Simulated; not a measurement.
Timings for C6H16BN: PBE, CCSD(T) and more

C6H16BN has 24 atoms, and is taken here with a charge of +1 and with spin multiplicity 2. A run at the CCSD(T)/def2-TZVPP level (472 basis functions) took 6.6 min, on one NVIDIA H100 GPU and 4 threads of an AMD EPYC 7R13 (Zen 3).

Neighbour distances include: C–C 1.53 Å, B–N 1.40 Å, B–C 1.59 Å, N–H 1.01 Å. Single points, computed with an electronic-structure code. Settings: unrestricted. Each one ran with one NVIDIA H100 GPU and 4 threads of an AMD EPYC 7R13 (Zen 3).

Method     Basis                       Energy (hartree)  Correlation energy (hartree)  Wall time  Notes
PBE-D4     def2-TZVPP (472 functions)  −317.29161        –                             13 s
r²SCAN-D4  def2-TZVPP (472 functions)  −317.53241        –                             9.0 s
B3LYP-D4   def2-TZVPP (472 functions)  −317.76630        –                             9.0 s
PBE0-D4    def2-TZVPP (472 functions)  −317.33690        –                             8.0 s
ωB97M-V    def2-TZVPP (472 functions)  −317.52962        –                             14 s
B2PLYP     def2-TZVPP (472 functions)  −317.40748        –                             9.5 s      8 frozen orbitals
MP2        def2-QZVPP (936 functions)  −316.92787        −1.40183                      45 s       8 frozen orbitals
CCSD(T)    def2-TZVPP (472 functions)  −316.97580        −1.46480                      6.6 min    8 frozen orbitals

No ratio to PBE-D4/def2-TZVPP is drawn for the higher levels, because of different settings or searches for a lower state.

The CCSD(T)/def2-TZVPP run was launched with:
    dft run in.yaml --threads 4 --pin off --events-out ev --progress --plain --max-ram 66560MiB --backend cuda --devices 0, --max-vram 37GiB

Times are wall-clock times, each measured once on a host shared with other jobs, which makes it rough. Other jobs may have used the GPU too. The program was a development build of December 2026, and later builds may differ in speed. Unless noted, its times include a search for a lower state from other starts. Results belong to these settings; their convergence is not shown here.
